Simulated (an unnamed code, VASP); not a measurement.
# Mg3PbO4: PBEsol and r²SCAN

The system is a crystal of composition Mg3PbO4. A relaxation of cell and atoms at the r²SCAN+rVV10 level (8 atoms, 6×6×6 k mesh) finished in 15 min in VASP, with 1 MPI rank on an AMD EPYC (Zen 5).

Starting cell: 8 atoms, space group Im-3m, edges of 4.924 Å, angles of 109.5°, 11.49 Å³ per atom. Relaxation of cell and atoms, computed with VASP 6.6.1. Settings: plane waves to 660 eV with PAW (Mg, O, Pb_d); a 6×6×6 k mesh; no spin polarisation. r²SCAN+rVV10 took 15 min with 1 MPI rank on an AMD EPYC (Zen 5). Result: relaxed volume 11.36 Å³/atom, no gap.

The time of r²SCAN+rVV10 includes a first relaxation with PBE, which took 1.7 min.

Starting cell: 8 atoms, space group I-43m, edges of 5.307 Å, angles of 109.5°, 14.39 Å³ per atom. Relaxation of cell and atoms, run with the unnamed code. Settings: plane waves to 420 eV with PAW; a 6×6×6 k mesh; no spin polarisation; PBEsol. Result: relaxed volume 11.49 Å³/atom, no gap.

Each step of the r²SCAN+rVV10 run was launched with `mpirun -np 1 vasp_std > vasp.out`.

Each time is the wall time of a single run on a host shared with other jobs, which makes it rough. The results hold for the settings shown, and need not be converged.
